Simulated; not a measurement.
# How long does r²SCAN take for TlAlSb2?

The system is a crystal of composition TlAlSb2. A relaxation of cell and atoms at the r²SCAN level (4 atoms, 12×12×12 k mesh) took 12 min, on 1 thread of an Arm Neoverse V1.

Starting cell: 4 atoms, space group R3m, edges of 7.823 Å, angles of 33.6°, 32.58 Å³ per atom. Relaxation of cell and atoms, computed with an electronic-structure code. Settings: plane waves to 500 eV with PAW; a 12×12×12 k mesh; no spin polarisation. r²SCAN took 12 min on 1 thread of an Arm Neoverse V1. Result: relaxed volume 33.16 Å³/atom, no gap.

Starting cell: 4 atoms, space group R3m, edges of 7.905 Å, angles of 33.5°, 33.55 Å³ per atom. Relaxation of cell and atoms, run with an electronic-structure code. Settings: plane waves to 420 eV with PAW; a 12×12×12 k mesh; no spin polarisation. PBE took 5.7 min on 1 thread of an Arm Neoverse V2. Result: relaxed volume 34.30 Å³/atom, no gap.

The r²SCAN run was launched with `dft run input.yaml --threads 1 --pin off --max-ram 2560MiB --backend cpu --events-out ev --progress --plain --runs-dir out`.

Times are wall-clock times, each measured once on a shared host, where other jobs can slow it. The program was a development build of December 2026, and later builds may differ in speed. The results hold for the settings shown, and need not be converged.
